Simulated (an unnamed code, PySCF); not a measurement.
# How long does CCSD(T) take for CH8FPSi2?

CH8FPSi2 (SMILES C[SiH2][SiH](F)P) has 13 atoms, and is taken here as neutral and with spin multiplicity 1. A run at the CCSD(T)/def2-SVP level (122 basis functions) needed 17 s in the unnamed code, on 2 threads of an Intel Xeon at 2.7 GHz.

Neighbour distances include: Si–P 2.26 Å, Si–Si 2.34 Å, Si–F 1.64 Å, Si–C 1.89 Å. NMR calculations, run with PySCF 2.14.0 (with in-house routines). Settings: pcSseg-1 (146 functions); density fitting. Hardware for each run: 1 thread of an Arm Neoverse N1.

| Method | Mean C shielding (ppm) | Mean H shielding (ppm) | HOMO–LUMO gap (eV) |
| --- | --- | --- | --- |
| LDA | 194.8 | 28.45 | 4.84 |
| PBE | 191.9 | 28.92 | 4.97 |
| B3LYP | 190.7 | 29.24 | 6.50 |
| CAM-B3LYP | 194.6 | 29.21 | 9.15 |
| PBE0 | 196.2 | 29.06 | 6.87 |

Another geometry was used too. Neighbour distances include: Si–P 2.27 Å, Si–Si 2.35 Å, Si–F 1.64 Å, Si–C 1.89 Å. Single points, computed with the unnamed code. Each run used 2 threads of an Intel Xeon at 2.7 GHz.

| Method | Basis | Energy (hartree) | Correlation energy (hartree) | Wall time | Notes |
| --- | --- | --- | --- | --- | --- |
| MP2 | def2-TZVPP (300 functions) | −1061.56841 | −0.83245 | 14 s | 17 frozen orbitals |
| CCSD(T) | def2-SVP (122 functions) | −1060.97194 | −0.73945 | 17 s | 17 frozen orbitals |

No ratio is drawn from the two times, since the runs differ in settings.

Another geometry was used too. Neighbour distances include: Si–P 2.24 Å, Si–Si 2.33 Å, Si–F 1.62 Å, Si–C 1.90 Å. Single point, computed with the unnamed code. Settings: def2-SVP (122 functions); no search from other starts. r²SCAN-D4 took 2.8 s on 2 threads of an Intel Xeon at 2.7 GHz. Result: energy −1062.61316 hartree.

The CCSD(T)/def2-SVP run was launched with `dft run input.yaml --threads 2 --pin off --max-ram 4350MiB --events-out events.jsonl --progress --plain --runs-dir runs`.

Each time is the wall time of a single run on a host shared with other jobs, which makes it rough. The times of the unnamed code are those of a development build of December 2026. Unless noted, its times include a search for a lower state from other starts. The results hold for the settings shown, and need not be converged.
